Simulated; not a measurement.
# How long does CCSD(T) take for GaH3Se3?

GaH3Se3 (SMILES [SeH][Ga]([SeH])[SeH]) has 7 atoms, and is taken here as neutral and with spin multiplicity 1. A run at the CCSD(T)/def2-TZVPP level (234 basis functions) finished in 25 s, on one NVIDIA H100 GPU and 2 threads of an AMD EPYC 7R13 (Zen 3).

Neighbour distances: Ga–Se 2.32 Å, Se–H 1.47 Å. Single points, computed with an electronic-structure code.

| Method | Basis | Energy (hartree) | Correlation energy (hartree) | HOMO–LUMO gap (eV) | Dipole (D) | Wall time | Hardware | Notes |
| --- | --- | --- | --- | --- | --- | --- | --- | --- |
| BLYP-D4 | def2-TZVPP (234 functions) | −9131.63642 | – | 3.84 | – | 4.6 s | 2 threads, AMD EPYC 7R13 (Zen 3) |  |
| revPBE-D4 | def2-TZVPP (234 functions) | −9130.72782 | – | 4.00 | – | 4.6 s | 2 threads, AMD EPYC 7R13 (Zen 3) |  |
| B97M-V | def2-TZVPP (234 functions) | −9129.76079 | – | 4.55 | – | 21 s | 2 threads, AMD EPYC 7R13 (Zen 3) |  |
| r²SCAN-D4 | def2-TZVPP (234 functions) | −9131.40867 | – | 4.43 | 1.11 | 11 s | 2 threads, AMD EPYC 7R13 (Zen 3) | also forces |
| HSE06-D4 | def2-TZVPP (234 functions) | −9130.36059 | – | 5.15 | – | 11 s | 2 threads, AMD EPYC 7R13 (Zen 3) |  |
| PBE0-D4 | def2-TZVPP (234 functions) | −9130.35208 | – | 5.90 | – | 12 s | 2 threads, AMD EPYC 7R13 (Zen 3) |  |
| r²SCAN0-D4 | def2-TZVPP (234 functions) | −9131.36128 | – | 6.20 | – | 15 s | 2 threads, AMD EPYC 7R13 (Zen 3) |  |
| B2PLYP | def2-TZVPP (234 functions) | −9129.94483 | – | – | – | 15 s | 2 threads, AMD EPYC 7R13 (Zen 3) | 36 frozen orbitals |
| MP2 | def2-QZVPP (446 functions) | −9127.04215 | −2.19908 | – | – | 21 s | 1 × NVIDIA H100 + 2 threads, AMD EPYC 7R13 (Zen 3) | 36 frozen orbitals |
| RPA@PBE | def2-TZVPP (234 functions) | −9126.15237 | −1.57552 | – | – | 11 s | 2 threads, AMD EPYC 7R13 (Zen 3) | 36 frozen orbitals |
| CCSD(T) | def2-TZVPP (234 functions) | −9125.75891 | −1.09704 | – | – | 25 s | 1 × NVIDIA H100 + 2 threads, AMD EPYC 7R13 (Zen 3) | 36 frozen orbitals |

On like hardware and at like settings, B97M-V/def2-TZVPP took about 4.4 times as long as BLYP-D4/def2-TZVPP, HSE06-D4/def2-TZVPP about 2.4 times and B2PLYP/def2-TZVPP about 3.2 times. No ratio to BLYP-D4/def2-TZVPP is drawn for some of the others, because of different hardware or settings or possibly different loads on the hosts. A busy host probably lengthened the runs of MP2/def2-QZVPP and CCSD(T)/def2-TZVPP.

The CCSD(T)/def2-TZVPP run was launched with `dft run in.yaml --threads 2 --pin off --events-out ev --progress --plain --max-ram 32768MiB --backend cuda --devices 0, --max-vram 18GiB`.

Times are wall-clock times, each measured once on a host shared with other jobs, which makes it rough. Other jobs may have used the GPU too. The program was a development build of December 2026, and later builds may differ in speed. Unless noted, its times include a search for a lower state from other starts. The results hold for the settings shown, and need not be converged.
